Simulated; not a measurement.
# C5H5N3S: results and run times by method

C5H5N3S (SMILES CSc1n[nH]cc1C#N) has 14 atoms, and is taken here as neutral and with spin multiplicity 1. A run at the CCSD(T)/def2-SVP level (155 basis functions) took 50 s, on 4 threads of an Arm Neoverse V1.

Neighbour distances include: C–S 1.74 to 1.81 Å, N–N 1.35 Å, C–N 1.17 to 1.35 Å, C–C 1.40 to 1.44 Å. Single points, computed with an electronic-structure code. Each one ran with 4 threads of an Arm Neoverse V1.

| Method | Basis | Energy (hartree) | Correlation energy (hartree) | Wall time | Notes |
| --- | --- | --- | --- | --- | --- |
| MP2 | def2-TZVPP (360 functions) | −754.78711 | −1.55635 | 13 s | 13 frozen orbitals |
| CCSD(T) | def2-SVP (155 functions) | −754.05043 | −1.36405 | 50 s | 13 frozen orbitals |

No cost ratio is given, since the runs differ in settings.

Another geometry was used too. Neighbour distances include: C–S 1.73 to 1.81 Å, N–N 1.34 Å, C–N 1.15 to 1.34 Å, C–C 1.38 to 1.43 Å. Single point, computed with an electronic-structure code. Settings: def2-SVP (155 functions); no search from other starts. r²SCAN-D4 took 2.3 s on 4 threads of an Arm Neoverse V1. Result: energy −755.33727 hartree.

The CCSD(T)/def2-SVP run was launched with `dft run input.yaml --threads 4 --pin off --max-ram 7830MiB --events-out events.jsonl --progress --plain --runs-dir runs`.

Times are wall-clock times, each measured once on a shared host, where other jobs can slow it. The times of the program are those of a development build of December 2026. Unless noted, its times include a search for a lower state from other starts. The results hold for the settings shown, and need not be converged.
